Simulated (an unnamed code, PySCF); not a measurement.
# C4H5ClN2: results and run times by method

C4H5ClN2 (SMILES Cn1cnc(Cl)c1) has 12 atoms, and is taken here as neutral and with spin multiplicity 1. A run at the CCSD(T)/def2-SVP level (127 basis functions) finished in 39 s in the unnamed code, on 2 threads of an Intel Xeon at 2.7 GHz.

Neighbour distances: C–Cl 1.70 Å, C–N 1.31 to 1.44 Å, C–C 1.37 Å, C–H 1.07 to 1.09 Å. TDDFT calculations with polarisability, run with PySCF 2.14.0 (with in-house routines). Settings: density fitting. Each one ran with 1 thread of an Arm Neoverse V1.
- KT2 (MINI, 44 functions; 3 singlets and 2 triplets): lowest singlet excitation 5.57 eV, HOMO–LUMO gap 5.05 eV
- PBE0 (def2-SVPD, 187 functions; 6 singlets and 2 triplets; also fields on a grid): lowest singlet excitation 6.01 eV, HOMO–LUMO gap 6.81 eV

Another geometry was used too. Neighbour distances: C–Cl 1.73 Å, C–N 1.32 to 1.45 Å, C–C 1.38 Å, C–H 1.09 to 1.10 Å. Single points, computed with the unnamed code. Hardware for each run: 2 threads of an Intel Xeon at 2.7 GHz.
- MP2 (def2-TZVPP, 298 functions; 11 frozen orbitals): 20 s; energy −724.10808 hartree, correlation energy −1.23757 hartree
- CCSD(T) (def2-SVP, 127 functions; 11 frozen orbitals): 39 s; energy −723.49216 hartree, correlation energy −1.07437 hartree

No ratio is drawn from the two times, since the runs differ in settings.

Neighbour distances: C–Cl 1.70 Å, C–N 1.31 to 1.44 Å, C–C 1.37 Å, C–H 1.07 to 1.09 Å. Single point, computed with the unnamed code. Settings: def2-SVP (127 functions); no search from other starts. r²SCAN-D4 took 2.5 s on 2 threads of an Intel Xeon at 2.7 GHz. Result: energy −724.60996 hartree.

The CCSD(T)/def2-SVP run was launched with `dft run input.yaml --threads 2 --pin off --max-ram 4350MiB --events-out events.jsonl --progress --plain --runs-dir runs`.

Times are wall-clock times, each measured once on a shared host, where other jobs can slow it. The unnamed code was a development build of December 2026, and later builds may differ in speed. Unless noted, its times include a search for a lower state from other starts. The results hold for the settings shown, and need not be converged.
